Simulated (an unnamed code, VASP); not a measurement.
# What PBE and r²SCAN cost for CoGa

The system is a crystal of composition CoGa. A run at the r²SCAN level (4 atoms, 6×6×6 k mesh) took 12 min in VASP, with 1 MPI rank on an AMD EPYC 9R45 (Zen 5).

Starting cell: 2 atoms, space group F-43m, edges of 3.723 Å, angles of 60°, 18.24 Å³ per atom. Relaxation of cell and atoms, run with the unnamed code. Further output: populations. Settings: plane waves to 420 eV with PAW; a 6×6×6 k mesh; spin-polarised; PBE. Result: relaxed volume 18.95 Å³/atom, no gap.

Another cell: 4 atoms, space group F-43m, edges of 5.842 Å, angles of 33.6°, 13.56 Å³ per atom. Single point with populations, run with VASP 6.6.1. Settings: plane waves to 520 eV with PAW (Co, Ga_d); a 6×6×6 k mesh; spin-polarised. r²SCAN took 12 min with 1 MPI rank on an AMD EPYC 9R45 (Zen 5). Result: pressure 46.9 GPa.

The time of r²SCAN includes a first step with PBE, which took 2.3 min.

Each step of the r²SCAN run was launched with `mpirun -np 1 vasp_std > vasp.out`.

Each time is the wall time of a single run on a shared host, where other jobs can slow it. Some runs may not have reached the lowest state. Results belong to these settings; their convergence is not shown here.
